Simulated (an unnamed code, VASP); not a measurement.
# The cost of calculations on Ba2HfO4

The system is a crystal of composition Ba2HfO4. A relaxation of cell and atoms at the r²SCAN+rVV10 level (7 atoms, 4×4×6 k mesh) needed 2.3 min in the unnamed code, on 4 threads of an Arm Neoverse N1.

Starting cell: 7 atoms, space group P-42m, edges of 6.658, 6.658 and 3.630 Å, angles of 90°, 22.99 Å³ per atom. Relaxation of cell and atoms, run with the unnamed code. Settings: plane waves to 500 eV with PAW; a 4×4×6 k mesh; no spin polarisation. r²SCAN+rVV10 took 2.3 min on 4 threads of an Arm Neoverse N1. Result: relaxed volume 22.46 Å³/atom, gap 3.08 eV.

The cell is the same as at the start above. Single point with forces and stress, run with VASP 6.6.1. Settings: plane waves to 600 eV with PAW (Ba_sv, Hf_pv, O); a 4×4×4 k mesh; no spin polarisation; PBEsol. Result: gap 2.85 eV, pressure 0.8 GPa, largest force 0.138 eV/Å.

The r²SCAN+rVV10 run was launched with `dft run input.yaml --threads 4 --pin off --max-ram 4608MiB --backend cpu --events-out ev --progress --plain --runs-dir out`.

Each time is the wall time of a single run on a host shared with other jobs, which makes it rough. The times of the unnamed code are those of a development build of December 2026. Gaps are read on the k mesh, which can miss the band edges. The results hold for the settings shown, and need not be converged.
